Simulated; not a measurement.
CF2SSi: results and run times by method

CF2SSi has 5 atoms, and is taken here as neutral and with spin multiplicity 1. A run at the r²SCAN-D4/def2-SVP level (78 basis functions) took 4.5 s, on 1 thread of an Arm Neoverse V1. Every run below took under ten seconds.

Neighbour distances: S–F 1.68 Å, Si–C 1.75 Å, C–F 1.33 Å. No bond of normal length joins CFSi and SF, which come within 2.68 Å. Single points, run with an electronic-structure code. Hardware for each run: 1 thread of an Arm Neoverse V1.

Method     Basis                    Energy (hartree)  Wall time  Notes
r²SCAN-D4  def2-SVP (78 functions)  −924.62598        4.5 s      no search from other starts
HF         STO-3G (33 functions)    −911.82903        0.68 s

No cost ratio is given, since the runs differ in settings.

The r²SCAN-D4/def2-SVP run was launched with:
    dft run input.yaml --threads 1 --pin off --max-ram 2610MiB --events-out events.jsonl --progress --plain --runs-dir runs

Times are wall-clock times, each measured once on a shared host, where other jobs can slow it. The program was a development build of December 2026, and later builds may differ in speed. Unless noted, its times include a search for a lower state from other starts. Results belong to these settings; their convergence is not shown here.
